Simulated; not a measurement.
How long does r²SCAN take for LiNi2Ge?

The system is a crystal of composition LiNi2Ge. A relaxation of cell and atoms at the r²SCAN level (4 atoms, 14×14×14 k mesh) needed 91 s, on 1 thread of an Arm Neoverse V1. Every run below took under five minutes.

Starting cell: 4 atoms, space group Fm-3m, edges of 4.015 Å, angles of 60°, 11.44 Å³ per atom. Relaxations of cell and atoms, run with an electronic-structure code. Settings: a 14×14×14 k mesh; no spin polarisation.

Method  Basis        Relaxed volume (Å³/atom)  Gap (eV)  Wall time  Hardware
PBE     PAW, 420 eV  11.47                     none      55 s       1 thread, Arm Neoverse N1
r²SCAN  PAW, 500 eV  11.08                     none      91 s       1 thread, Arm Neoverse V1

No ratio is drawn from the two times, since the runs differ in hardware and settings.

The r²SCAN run was launched with:
    dft run input.yaml --threads 1 --pin off --max-ram 2560MiB --backend cpu --events-out ev --progress --plain --runs-dir out

Times are wall-clock times, each measured once on a host shared with other jobs, which makes it rough. The program was a development build of December 2026, and later builds may differ in speed. The results hold for the settings shown, and need not be converged.
